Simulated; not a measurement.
# What PBE and PBE0 cost for Ga4O6

Ga4O6 has 10 atoms, and is taken here with a charge of −1 and with spin multiplicity 2. A run at the PBE0-D4/def2-TZVP level (378 basis functions) took 40 s, on 4 threads of an Arm Neoverse V2, building on an earlier run. Every run below took under a minute.

Neighbour distances: Ga–Ga 2.72 to 2.93 Å, Ga–O 1.77 to 2.13 Å, O–O 1.57 Å. Single points, run with an electronic-structure code. Settings: def2-TZVP (378 functions); unrestricted; no search from other starts; started from an earlier run. Hardware for each run: 4 threads of an Arm Neoverse V2.

| Method | Energy (hartree) | Wall time |
| --- | --- | --- |
| PBE-D4 | −8149.61668 | 16 s |
| PBE0-D4 | −8149.71631 | 40 s |

No cost ratio is given, because of a start from an earlier run.

The PBE0-D4 run was launched with `dft run in.yaml --threads 4 --pin off --events-out ev --progress --plain --max-ram 6963MiB`.

Each time is the wall time of a single run on a host shared with other jobs, which makes it rough. The program was a development build of December 2026, and later builds may differ in speed. The results hold for the settings shown, and need not be converged.
